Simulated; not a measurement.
# How long does CCSD(T) take for SiNH6O2?

SiNH6O2 (SMILES [NH3+][SiH](O)O) has 10 atoms, and is taken here with a charge of +1 and with spin multiplicity 1. A run at the CCSD(T)/def2-SVP level (90 basis functions) took 6.9 s, on 2 threads of an Intel Xeon Platinum 8259CL (Cascade Lake). Every run below took under ten seconds.

Neighbour distances include: Si–O 1.61 to 1.62 Å, Si–N 1.89 Å, Si–H 1.46 Å, O–H 0.96 Å. Single points, run with an electronic-structure code. Each run used 2 threads of an Intel Xeon Platinum 8259CL (Cascade Lake).

| Method | Basis | Energy (hartree) | Correlation energy (hartree) | HOMO–LUMO gap (eV) | Wall time | Notes |
| --- | --- | --- | --- | --- | --- | --- |
| PBE0 | def2-TZVPD (214 functions) | −497.94710 | – | 9.71 | 9.0 s | also forces |
| MP2 | def2-TZVPP (219 functions) | −497.44468 | −0.81324 | – | 5.7 s | 8 frozen orbitals |
| CCSD(T) | def2-SVP (90 functions) | −496.94331 | −0.68912 | – | 6.9 s | 8 frozen orbitals |

No ratio to PBE0/def2-TZVPD is drawn for MP2/def2-TZVPP or CCSD(T)/def2-SVP, since the runs differ in settings.

Another geometry was used too. Neighbour distances include: Si–O 1.59 Å, Si–N 1.89 Å, Si–H 1.44 Å, O–H 0.95 Å. Single point, run with an electronic-structure code. Settings: def2-SVP (90 functions); no search from other starts. r²SCAN-D4 took 2.0 s on 2 threads of an Intel Xeon Platinum 8259CL (Cascade Lake). Result: energy −497.79321 hartree, HOMO–LUMO gap 8.49 eV.

The CCSD(T)/def2-SVP run was launched with `dft run input.yaml --threads 2 --pin off --max-ram 4350MiB --events-out events.jsonl --progress --plain --runs-dir runs`.

Times are wall-clock times, each measured once on a shared host, where other jobs can slow it. The times of the program are those of a development build of December 2026. Unless noted, its times include a search for a lower state from other starts. Results belong to these settings; their convergence is not shown here.
